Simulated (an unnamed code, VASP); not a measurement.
# Timings for Ga10Sb8As2: HSE06

The system is an interface cell of composition Ga10Sb8As2. A run at the HSE06+SOC level (20 atoms, 4×4×1 k mesh) finished in 2.5 min in the unnamed code, on one NVIDIA GB300 GPU and 8 threads of an Arm Neoverse V2.

Cell: 20 atoms, edges of 4.323, 4.323 and 29.611 Å, angles of 90°. Single point with forces, populations and analysis of states, computed with the unnamed code. Settings: plane waves to 420 eV with fully relativistic PAW; a 4×4×1 k mesh; noncollinear spin. HSE06+SOC took 2.5 min on one NVIDIA GB300 GPU and 8 threads of an Arm Neoverse V2. Result: gap 0.46 eV, largest force 0.038 eV/Å.

The cell is the same as above. Single point with forces and stress, computed with VASP 6.6.1. Settings: plane waves to 400 eV with PAW (As, Ga_d, Sb); a 6×6×1 k mesh; no spin polarisation; PBEsol with 1 MPI rank on an Intel Xeon (Emerald Rapids). Result: gap 0.08 eV, largest force 0.008 eV/Å.

The HSE06+SOC run was launched with `dft run in.yaml --threads 8 --pin off --max-ram 118750MiB --runs-dir r --events-out ev --progress --plain --backend cuda --devices 0,`.

Each time is the wall time of a single run on a host shared with other jobs, which makes it rough. Other jobs may have used the GPU too. The times of the unnamed code are those of a development build of December 2026. With spin, its times can include a search for a lower state. Gaps lie between the cell's highest filled and lowest empty level on the k mesh. Results belong to these settings; their convergence is not shown here.
